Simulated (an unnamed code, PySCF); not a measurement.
# Timings for C2H7Sb: PBE, CCSD(T) and more

C2H7Sb (SMILES [CH3][SbH][CH3]) has 10 atoms, and is taken here as neutral and with spin multiplicity 1. A run at the CCSD(T)/def2-SVP level (89 basis functions) took 30 s in the unnamed code, on 1 thread of an Arm Neoverse V1.

Neighbour distances: C–Sb 2.16 Å, Sb–H 1.71 Å, C–H 1.09 Å. Single points, computed with the unnamed code. Settings: def2-SVP (89 functions); core potential. Each one ran with 1 thread of an Arm Neoverse V1.

| Method | Energy (hartree) | Correlation energy (hartree) | HOMO–LUMO gap (eV) | Wall time | Notes |
| --- | --- | --- | --- | --- | --- |
| BLYP | −320.47686 | – | 5.16 | 7.5 s |  |
| PBE | −320.46442 | – | 5.20 | 7.5 s |  |
| r²SCAN | −320.63173 | – | 5.69 | 13 s |  |
| HF | −318.98551 | – | 12.18 | 3.6 s |  |
| HSE06 | −320.49106 | – | 6.24 | 9.0 s |  |
| PBE0 | −320.49841 | – | 7.00 | 8.4 s |  |
| ωB97M-V | −320.48742 | – | 10.85 | 84 s |  |
| B2PLYP | −320.20645 | – | – | 13 s | 6 frozen orbitals |
| MP2 | −319.40615 | −0.42063 | – | 4.2 s | 6 frozen orbitals |
| RPA@PBE | −319.68907 | −0.73157 | – | 14 s | 6 frozen orbitals |
| CCSD(T) | −319.46841 | −0.48289 | – | 30 s | 6 frozen orbitals |

With matching settings and hardware, B2PLYP took about 1.8 times as long as PBE, MP2 about 0.56 times and RPA@PBE about 1.9 times. A ratio under one can come from fewer iterations or a quieter host. No ratio to PBE is drawn for CCSD(T), since the runs differ in settings. MP2 gives 87 % of the correlation energy of CCSD(T).

The geometry is the same as above. Single points with forces, run with PySCF 2.14.0. Settings: def2-TZVP (154 functions); core potential. Hardware for each run: 1 thread of an Intel Xeon at 2.5 GHz (Skylake/Cascade Lake).

| Method | Energy (hartree) | Correlation energy (hartree) | HOMO–LUMO gap (eV) | Dipole (D) | Notes |
| --- | --- | --- | --- | --- | --- |
| SVWN5 | −319.55003 | – | 4.95 | 0.78 |  |
| PBE0 | −320.59826 | – | 6.69 | 0.77 |  |
| MP2 | −319.78740 | −0.70214 | – | – | 6 frozen orbitals |

Neighbour distances at the start: C–Sb 2.16 Å, Sb–H 1.71 Å, C–H 1.08 Å. Geometry optimisations, computed with the unnamed code. Settings: def2-SVP (89 functions); no search from other starts; core potential.

| Method | Energy (hartree) | HOMO–LUMO gap (eV) | Dipole (D) | Wall time | Hardware |
| --- | --- | --- | --- | --- | --- |
| r²SCAN-D4 | −320.63403 | 5.64 | 0.72 | 8.0 s | 4 threads, Arm Neoverse V1 |
| PBE0-D4 | −320.50461 | 6.98 | 0.73 | 11 s | 2 threads, Arm Neoverse V2 |

No ratio is drawn from the two times, since the runs differ in hardware.

The CCSD(T)/def2-SVP run was launched with `dft run in.yaml --threads 1 --pin off --max-ram 2610MiB --events-out events.jsonl --progress --plain --runs-dir runs`.

Each time is the wall time of a single run on a host shared with other jobs, which makes it rough. The unnamed code was a development build of December 2026, and later builds may differ in speed. Unless noted, its times include a search for a lower state from other starts. Results belong to these settings; their convergence is not shown here.
